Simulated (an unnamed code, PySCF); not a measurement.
What r²SCAN and CCSD(T) cost for C8H4O

C8H4O (SMILES C#Cc1ccoc1C#C) has 13 atoms, and is taken here as neutral and with spin multiplicity 1. A run at the CCSD(T)/def2-SVP level (146 basis functions) finished in 45 s in the unnamed code, on 4 threads of an Arm Neoverse V1.

Neighbour distances: C–O 1.35 to 1.36 Å, C–C 1.21 to 1.44 Å, C–H 1.07 to 1.09 Å. Single points, run with the unnamed code. Hardware for each run: 4 threads of an Arm Neoverse V1.

Method   Basis                       Energy (hartree)  Correlation energy (hartree)  Wall time  Notes
MP2      def2-TZVPP (335 functions)  −381.56227        −1.45001                      13 s       9 frozen orbitals
CCSD(T)  def2-SVP (146 functions)    −380.96555        −1.28161                      45 s       9 frozen orbitals

No cost ratio is given, since the runs differ in settings.

Another geometry was used too. Neighbour distances: C–O 1.34 to 1.35 Å, C–C 1.20 to 1.42 Å, C–H 1.05 to 1.07 Å. NMR calculation with field gradients, run with PySCF 2.14.0 (with in-house routines). Settings: pcSseg-1 (173 functions); density fitting; PBE0. Result: mean C shielding 75.6 ppm, mean H shielding 26.56 ppm, HOMO–LUMO gap 5.18 eV.

Neighbour distances: C–O 1.34 to 1.35 Å, C–C 1.20 to 1.42 Å, C–H 1.05 to 1.07 Å. Single point, computed with the unnamed code. Settings: def2-SVP (146 functions); no search from other starts. r²SCAN-D4 took 2.3 s on 4 threads of an Arm Neoverse V1. Result: energy −381.81540 hartree.

The CCSD(T)/def2-SVP run was launched with:
    dft run input.yaml --threads 4 --pin off --max-ram 7830MiB --events-out events.jsonl --progress --plain --runs-dir runs

Times are wall-clock times, each measured once on a shared host, where other jobs can slow it. The times of the unnamed code are those of a development build of December 2026. Unless noted, its times include a search for a lower state from other starts. Results belong to these settings; their convergence is not shown here.
